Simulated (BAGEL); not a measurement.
# C2HF2P: results and run times by method

C2HF2P (SMILES FC(F)C#P) has 6 atoms, and is taken here as neutral and with spin multiplicity 1. A run at the B3LYP/cc-pVDZ level (79 basis functions) finished in 5.1 s in BAGEL, on 1 thread of an Arm Neoverse V2.

Neighbour distances: C–P 1.55 Å, C–F 1.36 Å, C–C 1.45 Å, C–H 1.11 Å. Single points, run with BAGEL 1.2.2. Settings: cc-pVDZ (79 functions); density fitting with qzvpp-jkfit. Each one ran with 1 thread of an Arm Neoverse V2.

| Method | Energy (hartree) | HOMO–LUMO gap (eV) | Dipole (D) | Wall time |
| --- | --- | --- | --- | --- |
| HF | −615.87993 | 12.38 | 2.28 | 1.5 s |
| B3LYP | −617.81277 | 6.00 | 1.76 | 5.1 s |
| PBE0 | −617.38866 | 6.43 | 1.77 | 5.1 s |

No ratio to HF is drawn for B3LYP or PBE0, because of a very short run.

The B3LYP run was launched with `BAGEL_NUM_THREADS=1 BAGEL job.json > job.out`.

Times are wall-clock times, each measured once on a shared host, where other jobs can slow it. Results belong to these settings; their convergence is not shown here.
